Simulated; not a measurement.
# What LDA and CCSD(T) cost for CH4O2Sn

CH4O2Sn (SMILES C[O][Sn][OH]) has 8 atoms, and is taken here as neutral and with spin multiplicity 1. A run at the CCSD(T)/def2-QZVPP level (373 basis functions) took 24 s, on one NVIDIA H100 GPU and 2 threads of an AMD EPYC 7R13 (Zen 3). Every run below took under a minute.

Neighbour distances: Sn–O 1.98 Å, C–O 1.40 Å, O–H 0.96 Å, C–H 1.09 to 1.10 Å. Single points, computed with an electronic-structure code. Settings: core potential.

| Method | Basis | Energy (hartree) | Correlation energy (hartree) | HOMO–LUMO gap (eV) | Dipole (D) | Wall time | Hardware | Notes |
| --- | --- | --- | --- | --- | --- | --- | --- | --- |
| LDA | def2-TZVPP (199 functions) | −403.60446 | – | 3.68 | – | 1.3 s | 2 threads, AMD EPYC 7R13 (Zen 3) |  |
| revPBE-D4 | def2-TZVPP (199 functions) | −405.39656 | – | 3.74 | – | 1.9 s | 2 threads, AMD EPYC 7R13 (Zen 3) |  |
| B97M-V | def2-TZVPP (199 functions) | −405.34330 | – | 4.02 | – | 8.0 s | 2 threads, AMD EPYC 7R13 (Zen 3) |  |
| r²SCAN-D4 | def2-TZVPP (199 functions) | −405.37505 | – | 4.10 | 0.43 | 4.1 s | 2 threads, AMD EPYC 7R13 (Zen 3) | also forces |
| HSE06-D4 | def2-TZVPP (199 functions) | −405.17790 | – | 4.90 | – | 2.7 s | 2 threads, AMD EPYC 7R13 (Zen 3) |  |
| LC-ωPBE | def2-TZVPP (199 functions) | −405.30399 | – | 10.22 | – | 2.4 s | 2 threads, AMD EPYC 7R13 (Zen 3) |  |
| PBE0-D4 | def2-TZVPP (199 functions) | −405.18883 | – | 5.66 | – | 2.7 s | 2 threads, AMD EPYC 7R13 (Zen 3) |  |
| PBE-QIDH | def2-TZVPP (199 functions) | −404.95901 | – | – | – | 6.0 s | 2 threads, AMD EPYC 7R13 (Zen 3) | 7 frozen orbitals |
| RPA@PBE | def2-TZVPP (199 functions) | −404.79070 | −1.45706 | – | – | 6.5 s | 2 threads, AMD EPYC 7R13 (Zen 3) | 7 frozen orbitals |
| CCSD(T) | def2-TZVPP (199 functions) | −404.40439 | −1.00915 | – | – | 8.5 s | 1 × NVIDIA H100 + 2 threads, AMD EPYC 7R13 (Zen 3) | 7 frozen orbitals |
| CCSD(T) | def2-QZVPP (373 functions) | −404.65356 | −1.24630 | – | – | 24 s | 1 × NVIDIA H100 + 2 threads, AMD EPYC 7R13 (Zen 3) | 7 frozen orbitals |

With matching settings and hardware, PBE0-D4/def2-TZVPP took about 2.0 times as long as LDA/def2-TZVPP, PBE-QIDH/def2-TZVPP about 4.6 times and RPA@PBE/def2-TZVPP about 5.0 times. No ratio to LDA/def2-TZVPP is drawn for r²SCAN-D4/def2-TZVPP, CCSD(T)/def2-TZVPP or CCSD(T)/def2-QZVPP, since the runs differ in hardware or settings.

The CCSD(T)/def2-QZVPP run was launched with `dft run in.yaml --threads 2 --pin off --events-out ev --progress --plain --max-ram 32768MiB --backend cuda --devices 0, --max-vram 18GiB`.

Times are wall-clock times, each measured once on a host shared with other jobs, which makes it rough. Other jobs may have used the GPU too. The program was a development build of December 2026, and later builds may differ in speed. Unless noted, its times include a search for a lower state from other starts. Results belong to these settings; their convergence is not shown here.
